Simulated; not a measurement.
# What PBE and PBE0 cost for CH4B2S

CH4B2S (SMILES B1BSC1) has 8 atoms, and is taken here as neutral and with spin multiplicity 1. A geometry optimisation at the PBE0/STO-3G level (28 basis functions) needed 28 s, on 1 thread of an Arm Neoverse V2. Every run below took under a minute.

Neighbour distances at the start include: C–S 1.69 Å, B–S 1.87 Å, B–C 1.54 Å, B–B 1.68 Å. Geometry optimisations, run with an electronic-structure code.
- PBE-D4 (def2-SVP, 80 functions): 20 s on 2 threads of an Arm Neoverse V1; energy −487.87694 hartree, dipole 1.21 D
- PBE0 (STO-3G, 28 functions): 28 s on 1 thread of an Arm Neoverse V2; energy −482.65228 hartree, dipole 1.52 D

No cost ratio is given, since the runs differ in hardware and settings.

The PBE0/STO-3G run was launched with `dft run input.yaml --threads 1 --pin off --max-ram 2048MiB --backend cpu --events-out ev --progress --plain --runs-dir out`.

Each time is the wall time of a single run on a host shared with other jobs, which makes it rough. The times of the program are those of a development build of December 2026. Unless noted, its times include a search for a lower state from other starts. Results belong to these settings; their convergence is not shown here.
